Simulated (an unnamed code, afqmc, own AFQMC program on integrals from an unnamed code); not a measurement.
# What PBE and CCSD(T) cost for C2H8BGeN

C2H8BGeN (SMILES B[N]([GeH3])C=C) has 13 atoms, and is taken here as neutral and with spin multiplicity 1. A run at the CCSD(T)/def2-TZVPP level (284 basis functions) finished in 11 s in the unnamed code, on one NVIDIA H100 GPU and 2 threads of an AMD EPYC 7R13 (Zen 3).

Neighbour distances include: Ge–N 1.88 Å, C–N 1.40 Å, B–N 1.40 Å, C–C 1.33 Å. Single points, computed with the unnamed code. Hardware for each run: one NVIDIA H100 GPU and 2 threads of an AMD EPYC 7R13 (Zen 3).

| Method | Basis | Energy (hartree) | Correlation energy (hartree) | HOMO–LUMO gap (eV) | Dipole (D) | Wall time | Notes |
| --- | --- | --- | --- | --- | --- | --- | --- |
| PBE-D4 | def2-TZVPP (284 functions) | −2237.15694 | – | 4.37 | 1.28 | 9.5 s | also forces |
| r²SCAN-D4 | def2-TZVPP (284 functions) | −2237.58449 | – | 4.82 | 1.19 | 9.0 s | also forces |
| PBE0-D4 | def2-TZVPP (284 functions) | −2237.23437 | – | 6.35 | – | 9.0 s |  |
| ωB97M-V | def2-TZVPP (284 functions) | −2237.49058 | – | 10.38 | 1.16 | 11 s | also forces |
| ωB97X-V | def2-TZVPP (284 functions) | −2237.45608 | – | 10.68 | – | 12 s |  |
| B2PLYP | def2-TZVPP (284 functions) | −2237.17769 | – | – | – | 7.0 s | 13 frozen orbitals |
| MP2 | def2-QZVPP (557 functions) | −2236.21686 | −1.20571 | – | – | 14 s | 13 frozen orbitals |
| CCSD(T) | def2-TZVPP (284 functions) | −2235.94432 | −0.98291 | – | – | 11 s | 13 frozen orbitals |

No ratio to PBE-D4/def2-TZVPP is drawn for the higher levels, because of different settings or a GPU on a shared host.

Another geometry was used too. Neighbour distances include: Ge–N 1.88 Å, C–N 1.40 Å, B–N 1.41 Å, C–C 1.34 Å. Single point, computed with afqmc (an in-house AFQMC program). Settings: def2-SVP (128 functions); 28 correlated electrons; integrals made beforehand. AFQMC/CISD (phaseless, with the CISD trial state; statistical error 0.67 millihartree) result: energy −2235.22762 hartree.

The CCSD(T)/def2-TZVPP run was launched with `dft run in.yaml --threads 2 --pin off --events-out ev --progress --plain --max-ram 32768MiB --backend cuda --devices 0, --max-vram 18GiB`.

Each time is the wall time of a single run on a shared host, where other jobs can slow it. Other jobs may have used the GPU too. The times of the unnamed code are those of a development build of December 2026. Unless noted, its times include a search for a lower state from other starts. The results hold for the settings shown, and need not be converged.
